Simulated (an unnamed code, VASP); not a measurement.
# Timings for CdI2: PBE, G₀W₀@PBE and more

The system is a crystal of composition CdI2. A run at the G₀W₀@PBE level (3 atoms, 4×4×4 k mesh) took 7.2 min in the unnamed code, on 2 threads of an Intel Xeon at 2.7 GHz.

Cell: 3 atoms, space group R-3m, edges of 7.317 Å, angles of 33.8°, 35.95 Å³ per atom. Single points, run with the unnamed code. Settings: no spin polarisation.

| Method | Basis | k mesh | Gap (eV) | Pressure (GPa) | Largest force (eV/Å) | Wall time | Hardware | Notes |
| --- | --- | --- | --- | --- | --- | --- | --- | --- |
| PBE | PAW, 420 eV | 8×8×8 | 2.08 | 1.6 | 0.069 | 11 s | 2 threads, Intel Xeon at 2.7 GHz | also forces, stress and bands on a path |
| r²SCAN | PAW, 500 eV | 8×8×8 | 2.51 | 0.8 | 0.001 | 15 s | 2 threads, Intel Xeon at 2.7 GHz | also forces, stress and bands on a path |
| HSE06 | PAW, 420 eV | 4×4×4 | 3.04 | 0.9 | 0.076 | 52 s | 4 threads, Arm Neoverse N1 | also forces, stress and fields on a grid |
| G₀W₀@PBE | PAW, 420 eV | 4×4×4 | 3.24 | – | – | 7.2 min | 2 threads, Intel Xeon at 2.7 GHz | 321 empty bands; screening to 120 eV; contour deformation |

No ratio to PBE is drawn for r²SCAN, HSE06 or G₀W₀@PBE, since the runs differ in hardware or settings. The 3.24 eV of G₀W₀@PBE is a quasiparticle gap; its starting point has 2.10 eV.

The cell is the same as above. Single points with forces and stress, computed with VASP 6.6.1. Settings: no spin polarisation.

| Method | Basis | k mesh | Gap (eV) | Pressure (GPa) | Largest force (eV/Å) | Hardware | Notes |
| --- | --- | --- | --- | --- | --- | --- | --- |
| PBE | PAW (Cd, I), 500 eV | 4×4×4 | 2.09 | 1.8 | 0.090 | 1 MPI rank, Intel Xeon Platinum 8488C (Sapphire Rapids) |  |
| r²SCAN+rVV10 | PAW (Cd, I), 550 eV | 6×6×6 | 2.45 | 0.3 | 0.041 | 1 MPI rank, Intel Xeon Platinum 8488C (Sapphire Rapids) |  |
| HSE06 | PAW (Cd, I), 400 eV | 4×4×4 | 3.05 | 0.7 | 0.061 | 1 MPI rank, Intel Xeon Platinum 8375C (Ice Lake) | also fields on a grid |

Starting cell: 6 atoms, space group R-3m, edges of 13.873 Å, angles of 17.6°, 35.48 Å³ per atom. Relaxations of cell and atoms, run with the unnamed code. Settings: a 6×6×6 k mesh; no spin polarisation. Each one ran with 4 threads of an Arm Neoverse V1.

| Method | Basis | Relaxed volume (Å³/atom) | Gap (eV) | Wall time | Notes |
| --- | --- | --- | --- | --- | --- |
| PBE-D4 | PAW, 420 eV | 35.39 | 2.26 | 21 s | also fields on a grid |
| r²SCAN+rVV10 | PAW, 500 eV | 35.87 | 2.70 | 85 s |  |

No cost ratio is given, since the runs differ in settings.

The G₀W₀@PBE run was launched with `dft run input.yaml --threads 2 --pin off --max-ram 2211MiB --backend cpu --events-out ev --progress --plain --runs-dir out`.

Each time is the wall time of a single run on a shared host, where other jobs can slow it. The times of the unnamed code are those of a development build of December 2026. Gaps are read on the k mesh, which can miss the band edges. The results hold for the settings shown, and need not be converged.
